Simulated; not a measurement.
# CBZn at 3 levels of theory: results, times and hardware

CBZn (SMILES [B]1=[C][Zn]1) has 3 atoms, and is taken here as neutral and with spin multiplicity 2. A run at the PBE0/def2-TZVPD level (125 basis functions) finished in 7.8 s, on 1 thread of an Intel Xeon 6975P-C (Granite Rapids). Every run below took under ten seconds.

Neighbour distances: Zn–C 1.95 Å, Zn–B 1.99 Å, B–C 1.39 Å. Single points, run with an electronic-structure code. Settings: unrestricted. Each one ran with 1 thread of an Intel Xeon 6975P-C (Granite Rapids).
- r²SCAN-D4 (def2-SVP, 59 functions; no search from other starts): 1.7 s; energy −1841.76160 hartree
- HF (STO-3G, 28 functions): 3.3 s; energy −1819.06609 hartree

No cost ratio is given, since the runs differ in settings. ⟨S²⟩ of the unrestricted determinant reaches 2.31, against 0.75 for a pure spin state.

Another geometry was used too. Neighbour distances: Zn–C 1.93 Å, Zn–B 2.15 Å, B–C 1.43 Å. Single point with forces, computed with an electronic-structure code. Settings: def2-TZVPD (125 functions); unrestricted. PBE0 took 7.8 s on 1 thread of an Intel Xeon 6975P-C (Granite Rapids). Result: energy −1841.80875 hartree, dipole 4.78 D.

The PBE0/def2-TZVPD run was launched with `dft run input.yaml --threads 1 --pin off --max-ram 2610MiB --events-out events.jsonl --progress --plain --runs-dir runs`.

Each time is the wall time of a single run on a shared host, where other jobs can slow it. The program was a development build of December 2026, and later builds may differ in speed. Unless noted, its times include a search for a lower state from other starts. Results belong to these settings; their convergence is not shown here.
